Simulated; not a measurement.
How long does RPA@PBE take for Ag4H5?

Ag4H5 has 9 atoms, and is taken here with a charge of −1 and with spin multiplicity 1. A run at the RPA@PBE/def2-TZVPD level (205 basis functions) finished in 8.5 s, on 4 threads of an Arm Neoverse V2, building on an earlier run. Every run below took under ten seconds.

Neighbour distances: Ag–Ag 2.82 to 2.84 Å, Ag–H 1.66 to 1.79 Å. Single points, run with an electronic-structure code. Settings: no search from other starts. Each one ran with 4 threads of an Arm Neoverse V2.

Method      Basis                       Energy (hartree)  Correlation energy (hartree)  HOMO–LUMO gap (eV)  Wall time  Notes
BLYP-D4     def2-TZVPD (205 functions)  −590.97562        –                             3.38                2.5 s      core potential; started from an earlier run
PBE-D4      def2-TZVPD (205 functions)  −591.14910        –                             3.38                2.4 s      core potential; started from an earlier run
r²SCAN-D4   def2-TZVPD (205 functions)  −591.29963        –                             3.76                5.5 s      core potential; started from an earlier run
HF          STO-3G (113 functions)      −20589.05327      –                             8.53                2.6 s
BHLYP-D4    def2-TZVPD (205 functions)  −590.68059        –                             6.44                4.1 s      core potential; started from an earlier run
PBE0-D4     def2-TZVPD (205 functions)  −591.06190        –                             4.96                3.8 s      core potential; started from an earlier run
r²SCAN0-D4  def2-TZVPD (205 functions)  −591.12361        –                             5.23                6.5 s      core potential; started from an earlier run
B2PLYP      def2-TZVPD (205 functions)  −590.48628        –                             –                   7.0 s      no frozen orbitals; core potential; started from an earlier run
MP2         def2-TZVPD (205 functions)  −589.47717        −2.08839                      –                   3.6 s      no frozen orbitals; core potential; started from an earlier run
RPA@PBE     def2-TZVPD (205 functions)  −590.05620        −2.76763                      –                   8.5 s      no frozen orbitals; core potential; started from an earlier run

No ratio to PBE-D4/def2-TZVPD is drawn for the higher levels, because of a start from an earlier run.

The RPA@PBE/def2-TZVPD run was launched with:
    dft run in.yaml --threads 4 --pin off --events-out ev --progress --plain --max-ram 3916MiB

Times are wall-clock times, each measured once on a host shared with other jobs, which makes it rough. The program was a development build of December 2026, and later builds may differ in speed. The results hold for the settings shown, and need not be converged.
